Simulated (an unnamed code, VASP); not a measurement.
The cost of calculations on NaYO2

The system is a crystal of composition NaYO2. A run at the G₀W₀@PBE level (4 atoms, 4×4×4 k mesh) took 5.3 min in the unnamed code, on 2 threads of an Arm Neoverse V1.

Cell: 4 atoms, space group P4/mmm, edges of 3.380, 3.380 and 4.494 Å, angles of 90°, 12.83 Å³ per atom. Single points, run with the unnamed code. Settings: no spin polarisation. Each run used 2 threads of an Arm Neoverse V1.

Method      Basis        k mesh  Gap (eV)  Pressure (GPa)  Wall time  Notes
PBE         PAW, 420 eV  8×8×6   1.67      2.9             3.3 s      also forces, stress and bands on a path
r²SCAN      PAW, 500 eV  8×8×6   2.14      0.0             5.7 s      also forces, stress and bands on a path
HF          PAW, 420 eV  6×6×4   11.39     2.6             68 s       also forces, stress, bands on a path and fields on a grid
HSE06       PAW, 420 eV  6×6×4   3.12      −0.5            59 s       also forces, stress and bands on a path
PBE0        PAW, 420 eV  6×6×4   3.87      −0.5            59 s       also forces, stress and bands on a path
G₀W₀@HSE06  PAW, 420 eV  4×4×4   3.95      –               2.7 min    193 empty bands; screening to 140 eV; contour deformation
G₀W₀@LDA    PAW, 420 eV  4×4×4   3.41      –               70 s       193 empty bands; screening to 140 eV; contour deformation
G₀W₀@PBE    PAW, 420 eV  4×4×4   3.41      –               5.3 min    380 empty bands; screening to 220 eV; contour deformation

No ratio to PBE is drawn for the higher levels, since the runs differ in settings. The 3.95 eV of G₀W₀@HSE06 is a quasiparticle gap; its starting point has 3.12 eV.

The starting cell is the same as above. Relaxation of cell and atoms, computed with VASP 6.6.1. Settings: plane waves to 600 eV with PAW (Na_pv, O, Y_sv); a 4×4×4 k mesh; no spin polarisation. HSE06 result: relaxed volume 12.78 Å³/atom, gap 3.14 eV.

Starting cell: 4 atoms, space group P4/mmm, edges of 3.410, 3.410 and 4.520 Å, angles of 90°, 13.14 Å³ per atom. Relaxations of cell and atoms, run with the unnamed code. Settings: a 6×6×6 k mesh; no spin polarisation. Each run used 2 threads of an Arm Neoverse V1.

Method  Basis        Relaxed volume (Å³/atom)  Gap (eV)  Wall time
PBEsol  PAW, 420 eV  12.69                     1.57      6.7 s
r²SCAN  PAW, 500 eV  12.83                     2.14      11 s

The G₀W₀@PBE run was launched with:
    dft run input.yaml --threads 2 --pin off --max-ram 2211MiB --backend cpu --events-out ev --progress --plain --runs-dir out

Times are wall-clock times, each measured once on a shared host, where other jobs can slow it. The unnamed code was a development build of December 2026, and later builds may differ in speed. Gaps are read on the k mesh, which can miss the band edges. The results hold for the settings shown, and need not be converged.
